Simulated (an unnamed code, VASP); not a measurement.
CdCO3: results and run times by method

The system is a crystal of composition CdCO3. A relaxation of cell and atoms at the r²SCAN+rVV10 level (10 atoms, 10×10×4 k mesh) finished in 2.0 min in the unnamed code, on 4 threads of an Arm Neoverse V1.

Starting cell: 10 atoms, space group Cmcm, edges of 5.101, 5.101 and 6.612 Å, angles of 90°, 90° and 150.9°, 8.37 Å³ per atom. Relaxation of cell and atoms, run with the unnamed code. Further output: fields on a grid. Settings: plane waves to 500 eV with PAW; a 10×10×4 k mesh; no spin polarisation. r²SCAN+rVV10 took 2.0 min on 4 threads of an Arm Neoverse V1. Result: relaxed volume 8.36 Å³/atom, no gap.

The cell is the same as at the start above. Single point with forces and stress, run with VASP 6.6.1. Settings: plane waves to 600 eV with PAW (C, Cd, O); an 8×8×4 k mesh; no spin polarisation; PBEsol. Result: no gap, pressure 1.5 GPa, largest force 0.136 eV/Å.

The r²SCAN+rVV10 run was launched with:
    dft run input.yaml --threads 4 --pin off --max-ram 4608MiB --backend cpu --events-out ev --progress --plain --runs-dir out

Times are wall-clock times, each measured once on a shared host, where other jobs can slow it. The times of the unnamed code are those of a development build of December 2026. The results hold for the settings shown, and need not be converged.
